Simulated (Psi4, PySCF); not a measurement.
# The cost of calculations on C2H3P

C2H3P (SMILES C#CP) has 6 atoms, and is taken here as neutral and with spin multiplicity 1.

Neighbour distances: C–P 1.76 Å, C–C 1.20 Å, P–H 1.40 Å, C–H 1.05 Å. Single points, computed with Psi4 1.11.
- MS2 (heavy-aug-cc-pVTZ, 184 functions; density fitting): 15 s on 1 thread of an AMD EPYC 7B13 (Zen 3); energy −419.38892 hartree, HOMO–LUMO gap 5.67 eV, dipole 0.67 D
- HF (3-21G, 37 functions; also forces): 1.7 s on 1 thread of an Intel Xeon Platinum 8488C (Sapphire Rapids); energy −415.96202 hartree, HOMO–LUMO gap 14.10 eV, dipole 0.95 D
- B3LYP (6-31G*, 55 functions; Cartesian functions): 6.3 s on 1 thread of an Intel Xeon 6975P-C (Granite Rapids); energy −419.27862 hartree, HOMO–LUMO gap 7.03 eV, dipole 0.78 D
- PBE0 (def2-SVP, 61 functions): 11 s on 1 thread of an Intel Xeon Platinum 8488C (Sapphire Rapids); energy −418.88670 hartree, HOMO–LUMO gap 7.46 eV, dipole 0.78 D
- MP2 (3-21G, 37 functions; 7 frozen orbitals): 2.6 s on 1 thread of an Intel Xeon Platinum 8488C (Sapphire Rapids); energy −416.20150 hartree, correlation energy −0.23948 hartree

No ratio to MS2/heavy-aug-cc-pVTZ is drawn for B3LYP/6-31G*, PBE0/def2-SVP or MP2/3-21G, since the runs differ in hardware and settings. A busy host probably lengthened the run of MP2/3-21G.

The geometry is the same as above. Single point, computed with PySCF 2.14.0. Settings: 6-311+G** (92 functions), CCSD(T) (7 frozen orbitals). Result: energy −418.60456 hartree, correlation energy −0.43732 hartree.

The CCSD(T)/6-311+G** run was launched with `OMP_NUM_THREADS=1 python input.py`.

Each time is the wall time of a single run on a shared host, where other jobs can slow it. The results hold for the settings shown, and need not be converged.
